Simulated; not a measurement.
# What PBE and CCSD(T) cost for CBrS2

CBrS2 has 4 atoms, and is taken here with a charge of −1 and with spin multiplicity 1. A run at the CCSD(T)/def2-TZVPPD level (196 basis functions) finished in 23 s, on 4 threads of an Arm Neoverse V1. Every run below took under a minute.

Neighbour distances: S–Br 2.81 Å, C–S 1.54 to 1.58 Å. Single points, run with an electronic-structure code. Settings: def2-TZVPPD (196 functions). Each one ran with 4 threads of an Arm Neoverse V1.
- PBE-D4: 1.7 s; energy −3408.02357 hartree
- r²SCAN-D4: 4.1 s; energy −3408.69685 hartree
- B3LYP-D4: 2.8 s; energy −3408.85388 hartree
- PBE0-D4: 2.8 s; energy −3408.16066 hartree, HOMO–LUMO gap 3.90 eV
- ωB97M-V: 8.0 s; energy −3408.57862 hartree
- CCSD(T) (20 frozen orbitals): 23 s; energy −3406.29650 hartree, correlation energy −0.85665 hartree

With matching settings and hardware, r²SCAN-D4 took about 2.4 times as long as PBE-D4, ωB97M-V about 4.7 times and CCSD(T) about 14 times.

The CCSD(T) run was launched with `dft run in.yaml --threads 4 --pin off --events-out ev --progress --plain --max-ram 9574MiB`.

Each time is the wall time of a single run on a host shared with other jobs, which makes it rough. The times of the program are those of a development build of December 2026. Unless noted, its times include a search for a lower state from other starts. The results hold for the settings shown, and need not be converged.
